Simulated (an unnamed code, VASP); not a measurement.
B2Te2 at 6 levels of theory: results, times and hardware

The system is a slab of composition B2Te2. A run at the HSE06 level (4 atoms, 6×6×1 k mesh) needed 2.3 min in the unnamed code, on 4 threads of an Intel Xeon Platinum 8259CL (Cascade Lake).

Cell: 4 atoms, edges of 3.556, 3.556 and 30.881 Å, angles of 90°, 90° and 120°. Single points with forces, stress and bands on a path, run with the unnamed code. Settings: no spin polarisation.

Method  Basis        k mesh   Gap (eV)  Largest force (eV/Å)  Wall time  Hardware                                              Notes
PBE     PAW, 420 eV  12×12×1  1.55      0.108                 7.0 s      4 threads, Intel Xeon Platinum 8259CL (Cascade Lake)
r²SCAN  PAW, 500 eV  12×12×1  1.78      0.000                 13 s       4 threads, Intel Xeon Platinum 8259CL (Cascade Lake)
HF      PAW, 420 eV  6×6×1    7.19      0.724                 3.7 min    4 threads, Intel Xeon Platinum 8259CL (Cascade Lake)
HSE06   PAW, 420 eV  6×6×1    2.18      0.226                 2.3 min    4 threads, Intel Xeon Platinum 8259CL (Cascade Lake)
HSE06   PAW, 420 eV  6×6×1    2.18      0.226                 2.0 min    1 × NVIDIA H100 + 2 threads, AMD EPYC 7R13 (Zen 3)    also fields on a grid
PBE0    PAW, 420 eV  6×6×1    2.85      0.240                 2.2 min    4 threads, Intel Xeon Platinum 8259CL (Cascade Lake)

No ratio to PBE is drawn for the higher levels, since the runs differ in hardware or settings. A busy host probably lengthened the run of HSE06 (GPU).

The cell is the same as above. Single points with forces and stress, computed with VASP 6.6.1. Settings: a 6×6×1 k mesh; no spin polarisation. Each run used 1 MPI rank on an Intel Xeon.

Method  Basis                Gap (eV)  Largest force (eV/Å)  Notes
PBE     PAW (B, Te), 420 eV  1.53      0.129
r²SCAN  PAW (B, Te), 460 eV  1.79      0.009                 also fields on a grid
HF      PAW (B, Te), 420 eV  6.76      1.008
HSE06   PAW (B, Te), 420 eV  2.15      0.214

The gap is 0.62 eV wider with HSE06 than with PBE.

The starting cell is the same as above. Relaxation of the atoms and part of the cell, computed with the unnamed code. Settings: plane waves to 420 eV with PAW; a 6×6×1 k mesh; no spin polarisation. HSE06 took 8.3 min on 4 threads of an Intel Xeon Platinum 8259CL (Cascade Lake). Result: gap 2.19 eV.

Another structure of this composition, at the start: 4 atoms, edges of 3.564, 3.564 and 30.881 Å, angles of 90°, 90° and 120°. Relaxations of the atoms and part of the cell, run with the unnamed code. Settings: a 12×12×1 k mesh; no spin polarisation. Each run used 4 threads of an Intel Xeon Platinum 8259CL (Cascade Lake).

Method  Basis        Gap (eV)  Wall time
PBEsol  PAW, 420 eV  1.39      16 s
r²SCAN  PAW, 500 eV  1.78      44 s

No ratio is drawn from the two times, since the runs differ in settings.

The HSE06 (unnamed code, single point, CPU) run was launched with:
    dft run input.yaml --threads 4 --pin off --max-ram 5529MiB --backend cpu --events-out ev --progress --plain --runs-dir out

Each time is the wall time of a single run on a host shared with other jobs, which makes it rough. Other jobs may have used the GPU too. The unnamed code was a development build of December 2026, and later builds may differ in speed. Gaps lie between the cell's highest filled and lowest empty level on the k mesh. The results hold for the settings shown, and need not be converged.
